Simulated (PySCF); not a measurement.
# The cost of calculations on C7H8F4

C7H8F4 (SMILES FC(F)(F)C1C2CCC1(F)C2) has 19 atoms, and is taken here as neutral and with spin multiplicity 1. An NMR calculation at the PBE0/pcSseg-1 level (227 basis functions) finished in 48 s in PySCF, on 1 thread of an AMD EPYC 7B13 (Zen 3). Every run below took under a minute.

Neighbour distances: C–F 1.34 to 1.36 Å, C–C 1.52 to 1.55 Å, C–H 1.08 to 1.09 Å. NMR calculation with field gradients and fields on a grid, computed with PySCF 2.14.0 (with in-house routines). Settings: pcSseg-1 (227 functions); density fitting. PBE0 took 48 s on 1 thread of an AMD EPYC 7B13 (Zen 3). Result: mean C shielding 127.1 ppm, mean H shielding 29.79 ppm, HOMO–LUMO gap 10.15 eV.

Another geometry was used too. Neighbour distances: C–F 1.34 to 1.35 Å, C–C 1.52 to 1.55 Å, C–H 1.09 Å. Single point, computed with PySCF 2.14.0 (with in-house routines). Settings: pcseg-1 (194 functions); density fitting; continuum solvent, benzene. BHandHLYP took 14 s on 1 thread of an AMD EPYC 7B13 (Zen 3). Result: energy −670.44826 hartree, HOMO–LUMO gap 12.28 eV, dipole 3.33 D.

Times are wall-clock times, each measured once on a host shared with other jobs, which makes it rough. The results hold for the settings shown, and need not be converged.
